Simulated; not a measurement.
# The cost of calculations on C2H4FSi

C2H4FSi (SMILES [CH-]=C[SiH2]F) has 8 atoms, and is taken here with a charge of −1 and with spin multiplicity 1. A run at the r²SCAN-D4/def2-SVPD level (119 basis functions) finished in 4.8 s, on 2 threads of an AMD EPYC (Zen 3).

Neighbour distances include: Si–F 1.66 Å, Si–C 1.86 Å, C–C 1.36 Å, Si–H 1.48 Å. Single points, computed with an electronic-structure code. Hardware for each run: 2 threads of an AMD EPYC (Zen 3).

| Method | Basis | Energy (hartree) | Wall time | Notes |
| --- | --- | --- | --- | --- |
| r²SCAN-D4 | def2-SVPD (119 functions) | −467.60918 | 4.8 s | no search from other starts |
| HF | STO-3G (28 functions) | −460.50994 | 0.69 s |  |

No ratio is drawn from the two times, since the runs differ in settings.

The r²SCAN-D4/def2-SVPD run was launched with `dft run input.yaml --threads 2 --pin off --max-ram 4350MiB --events-out events.jsonl --progress --plain --runs-dir runs`.

Times are wall-clock times, each measured once on a shared host, where other jobs can slow it. The times of the program are those of a development build of December 2026. Unless noted, its times include a search for a lower state from other starts. Results belong to these settings; their convergence is not shown here.
